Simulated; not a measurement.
# MgZr at 4 levels of theory: results, times and hardware

The system is a crystal of composition MgZr. A run at the PBE0 level (2 atoms, 9×9×9 k mesh) needed 9.8 min, on 2 threads of an AMD EPYC 7R43 (Zen 3).

Cell: 2 atoms, space group R-3m, edges of 5.805 Å, angles of 30.6°, 22.50 Å³ per atom. Single points with forces, stress and bands on a path, computed with an electronic-structure code. Settings: a 15×15×15 k mesh; no spin polarisation. Each run used 1 thread of an Arm Neoverse N1.

| Method | Basis | Gap (eV) | Pressure (GPa) | Wall time | Notes |
| --- | --- | --- | --- | --- | --- |
| LDA | all-electron LAPW | none | −4.5 | 2.3 min |  |
| PBE | all-electron LAPW | none | 0.0 | 2.5 min |  |
| r²SCAN | PAW, 500 eV | none | −0.1 | 63 s | also field gradients |

No ratio to PBE is drawn for r²SCAN, since the runs differ in settings.

Another cell: 2 atoms, space group R-3m, edges of 5.775 Å, angles of 30.9°, 22.49 Å³ per atom. Single point with forces, stress, DOS, populations and fields on a grid, run with an electronic-structure code. Settings: plane waves to 420 eV with PAW; a 9×9×9 k mesh; no spin polarisation. PBE0 took 9.8 min on 2 threads of an AMD EPYC 7R43 (Zen 3). Result: no gap, pressure −0.2 GPa.

The PBE0 run was launched with `dft run input.yaml --threads 2 --pin off --max-ram 5120MiB --backend cpu --events-out ev --progress --plain --runs-dir out`.

Each time is the wall time of a single run on a shared host, where other jobs can slow it. The program was a development build of December 2026, and later builds may differ in speed. Results belong to these settings; their convergence is not shown here.
